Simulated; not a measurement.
# Timings for RhAgO2: PBE, HSE06 and more

The system is a crystal of composition RhAgO2. A run at the HSE06 level (4 atoms, 6×6×6 k mesh) finished in 3.5 min, on 2 threads of an Arm Neoverse V1. Every run below took under ten minutes.

Cell: 4 atoms, space group R-3m, edges of 6.477 Å, angles of 27.5°, 12.75 Å³ per atom. Single points with forces and stress, run with an electronic-structure code. Settings: no spin polarisation.

| Method | Basis | k mesh | Gap (eV) | Pressure (GPa) | Largest force (eV/Å) | Wall time | Hardware | Notes |
| --- | --- | --- | --- | --- | --- | --- | --- | --- |
| PBE | PAW, 420 eV | 6×6×6 | 0.58 | 4.5 | 0.022 | 2.2 s | 4 threads, Intel Xeon at 2.5 GHz (Skylake/Cascade Lake) | also fields on a grid |
| r²SCAN | PAW, 500 eV | 8×8×8 | 1.07 | 0.0 | 0.001 | 6.2 s | 2 threads, Arm Neoverse V1 |  |
| HSE06 | PAW, 420 eV | 6×6×6 | 2.24 | −1.5 | 0.162 | 3.5 min | 2 threads, Arm Neoverse V1 | also bands on a path |
| PBE0 | PAW, 420 eV | 6×6×6 | 2.98 | −1.4 | 0.137 | 3.4 min | 2 threads, Arm Neoverse V1 | also bands on a path |

No ratio to PBE is drawn for r²SCAN, HSE06 or PBE0, since the runs differ in hardware and settings. From PBE to HSE06 the gap goes from 0.58 to 2.24 eV.

The starting cell is the same as above. Relaxation of cell and atoms, run with an electronic-structure code. Settings: plane waves to 420 eV with PAW; a 6×6×6 k mesh; no spin polarisation. HSE06 took 6.3 min on 2 threads of an Arm Neoverse V1. Result: relaxed volume 12.68 Å³/atom, gap 2.27 eV.

Starting cell: 4 atoms, space group R-3m, edges of 6.535 Å, angles of 27.5°, 13.12 Å³ per atom. Relaxations of cell and atoms, run with an electronic-structure code. Settings: an 8×8×8 k mesh; no spin polarisation. Each run used 2 threads of an Arm Neoverse V1.

| Method | Basis | Relaxed volume (Å³/atom) | Gap (eV) | Wall time |
| --- | --- | --- | --- | --- |
| PBEsol | PAW, 420 eV | 12.50 | 0.63 | 19 s |
| r²SCAN | PAW, 500 eV | 12.75 | 1.07 | 38 s |

No ratio is drawn from the two times, since the runs differ in settings.

The HSE06 (single point) run was launched with `dft run input.yaml --threads 2 --pin off --max-ram 2211MiB --backend cpu --events-out ev --progress --plain --runs-dir out`.

Each time is the wall time of a single run on a host shared with other jobs, which makes it rough. The times of the program are those of a development build of December 2026. Gaps are read on the k mesh, which can miss the band edges. The results hold for the settings shown, and need not be converged.
